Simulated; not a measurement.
# How long does r²SCAN take for C5H3BrFN?

C5H3BrFN (SMILES C=C(F)C(Br)=CC#N) has 11 atoms, and is taken here as neutral and with spin multiplicity 1. A run at the r²SCAN-D4/def2-SVP level (145 basis functions) finished in 2.0 s, on 4 threads of an Arm Neoverse V1. Every run below took under ten seconds.

Neighbour distances include: C–Br 1.90 Å, C–F 1.35 Å, C–N 1.15 Å, C–C 1.33 to 1.45 Å. Single points, computed with an electronic-structure code. Each run used 4 threads of an Arm Neoverse V1.

| Method | Basis | Energy (hartree) | Wall time | Notes |
| --- | --- | --- | --- | --- |
| r²SCAN-D4 | def2-SVP (145 functions) | −2920.25775 | 2.0 s | no search from other starts |
| HF | STO-3G (56 functions) | −2885.11835 | 0.26 s |  |

No ratio is drawn from the two times, since the runs differ in settings.

The r²SCAN-D4/def2-SVP run was launched with `dft run input.yaml --threads 4 --pin off --max-ram 7830MiB --events-out events.jsonl --progress --plain --runs-dir runs`.

Times are wall-clock times, each measured once on a host shared with other jobs, which makes it rough. The times of the program are those of a development build of December 2026. Unless noted, its times include a search for a lower state from other starts. The results hold for the settings shown, and need not be converged.
